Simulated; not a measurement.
How long does CCSD(T) take for Si3H7?

Si3H7 has 10 atoms, and is taken here with a charge of −1 and with spin multiplicity 1. A run at the CCSD(T)/def2-SVP level (89 basis functions) finished in 3.9 s, on 1 thread of an Arm Neoverse V2. Every run below took under a minute.

Neighbour distances: Si–Si 2.39 Å, Si–H 1.51 to 1.54 Å. Single points, run with an electronic-structure code. Settings: def2-SVP (89 functions). Each one ran with 1 thread of an Arm Neoverse V2.

Method   Energy (hartree)  Correlation energy (hartree)  Wall time  Notes
PBE      −871.95695        –                             1.8 s
SVWN5    −868.88430        –                             0.95 s
r²SCAN   −872.34282        –                             4.5 s
HF       −870.58340        –                             0.74 s
B3LYP    −872.48929        –                             2.5 s
PBE0-D4  −872.06178        –                             2.6 s
ωB97M-V  −872.32751        –                             12 s
B2PLYP   −872.01678        –                             3.9 s      15 frozen orbitals
MP2      −870.90326        −0.31986                      0.99 s     15 frozen orbitals
RPA@PBE  −871.19710        −0.64852                      3.3 s      15 frozen orbitals
CCSD(T)  −870.98098        −0.39758                      3.9 s      15 frozen orbitals

At the same numerical settings on the same kind of machine, ωB97M-V took about 6.9 times as long as PBE, B2PLYP about 2.2 times and RPA@PBE about 1.9 times. No ratio to PBE is drawn for MP2 or CCSD(T), because of different settings or a very short run. MP2 gives 80 % of the correlation energy of CCSD(T).

The CCSD(T) run was launched with:
    dft run job.yaml --threads 1 --pin off --max-ram 3480MiB --events-out events.jsonl --progress --plain --runs-dir runs

Times are wall-clock times, each measured once on a host shared with other jobs, which makes it rough. The times of the program are those of a development build of December 2026. Unless noted, its times include a search for a lower state from other starts. Results belong to these settings; their convergence is not shown here.
